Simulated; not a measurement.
# What PBE and r²SCAN cost for Hf15AuO32

The system is a supercell of composition Hf15AuO32 with a charge of −1 per cell. A run at the r²SCAN level (48 atoms, 3×3×3 k mesh) finished in 6.0 min, on 4 threads of an Arm Neoverse V2.

Starting cell: 48 atoms, edges of 9.476, 8.498 and 9.476 Å, angles of 110.8°, 113.6° and 108.2°, 11.53 Å³ per atom. Relaxation of the atoms, run with an electronic-structure code. Further output: populations and field gradients. Settings: plane waves to 420 eV with PAW; a 3×3×3 k mesh; no spin polarisation. PBE took 27 min on 4 threads of an Arm Neoverse V2. Result: gap 1.06 eV.

Cell: 48 atoms, edges of 9.476, 8.498 and 9.476 Å, angles of 110.8°, 113.6° and 108.2°, 11.53 Å³ per atom. Its atoms' positions may differ from those above. Single point with forces, stress, populations and field gradients, computed with an electronic-structure code. Settings: plane waves to 500 eV with PAW; a 3×3×3 k mesh; no spin polarisation. r²SCAN took 6.0 min on 4 threads of an Arm Neoverse V2. Result: gap 1.30 eV, largest force 0.149 eV/Å.

The r²SCAN run was launched with `dft run input.yaml --threads 4 --pin off --max-ram 10240MiB --backend cpu --events-out ev --progress --plain --runs-dir out`.

Each time is the wall time of a single run on a shared host, where other jobs can slow it. The program was a development build of December 2026, and later builds may differ in speed. Gaps lie between the cell's highest filled and lowest empty level on the k mesh. Results belong to these settings; their convergence is not shown here.
